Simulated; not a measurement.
# How long does r²SCAN take for CBCl2?

CBCl2 has 4 atoms, and is taken here with a charge of +1 and with spin multiplicity 1. A run at the r²SCAN-D4/def2-SVP level (64 basis functions) needed 1.6 s, on 1 thread of an Intel Xeon 6975P-C (Granite Rapids). Every run below took under ten seconds.

Neighbour distances: Cl–Cl 2.08 Å, C–Cl 1.63 Å, B–C 1.32 Å. Single points, computed with an electronic-structure code. Hardware for each run: 1 thread of an Intel Xeon 6975P-C (Granite Rapids).
- r²SCAN-D4 (def2-SVP, 64 functions; no search from other starts): 1.6 s; energy −982.25331 hartree, HOMO–LUMO gap 0.18 eV
- HF (STO-3G, 28 functions): 0.22 s; energy −970.22517 hartree

No cost ratio is given, since the runs differ in settings.

The r²SCAN-D4/def2-SVP run was launched with `dft run input.yaml --threads 1 --pin off --max-ram 2610MiB --events-out events.jsonl --progress --plain --runs-dir runs`.

Each time is the wall time of a single run on a shared host, where other jobs can slow it. The times of the program are those of a development build of December 2026. Unless noted, its times include a search for a lower state from other starts. Results belong to these settings; their convergence is not shown here.
